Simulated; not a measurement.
What r²SCAN and CCSD(T) cost for C4H4BrCl2F

C4H4BrCl2F (SMILES FC(Cl)(Br)CC=CCl) has 12 atoms, and is taken here as neutral and with spin multiplicity 1. A run at the CCSD(T)/def2-SVP level (158 basis functions) finished in 17 s, on 4 threads of an AMD EPYC 9R45 (Zen 5).

Neighbour distances include: C–Br 1.97 Å, C–Cl 1.73 to 1.78 Å, C–F 1.35 Å, C–C 1.34 to 1.52 Å. Single points, run with an electronic-structure code. Each run used 4 threads of an AMD EPYC 9R45 (Zen 5).

Method   Basis                       Energy (hartree)  Correlation energy (hartree)  Wall time  Notes
MP2      def2-TZVPP (343 functions)  −3746.29976       −1.55876                      5.1 s      24 frozen orbitals
CCSD(T)  def2-SVP (158 functions)    −3745.12726       −1.31884                      17 s       24 frozen orbitals

No ratio is drawn from the two times, since the runs differ in settings.

Another geometry was used too. Neighbour distances include: C–Br 1.97 Å, C–Cl 1.71 to 1.78 Å, C–F 1.34 Å, C–C 1.32 to 1.52 Å. Single point, run with an electronic-structure code. Settings: def2-SVP (158 functions); no search from other starts. r²SCAN-D4 took 0.80 s on 4 threads of an AMD EPYC 9R45 (Zen 5). Result: energy −3748.21568 hartree.

The CCSD(T)/def2-SVP run was launched with:
    dft run input.yaml --threads 4 --pin off --max-ram 7830MiB --events-out events.jsonl --progress --plain --runs-dir runs

Times are wall-clock times, each measured once on a host shared with other jobs, which makes it rough. The program was a development build of December 2026, and later builds may differ in speed. Unless noted, its times include a search for a lower state from other starts. Results belong to these settings; their convergence is not shown here.
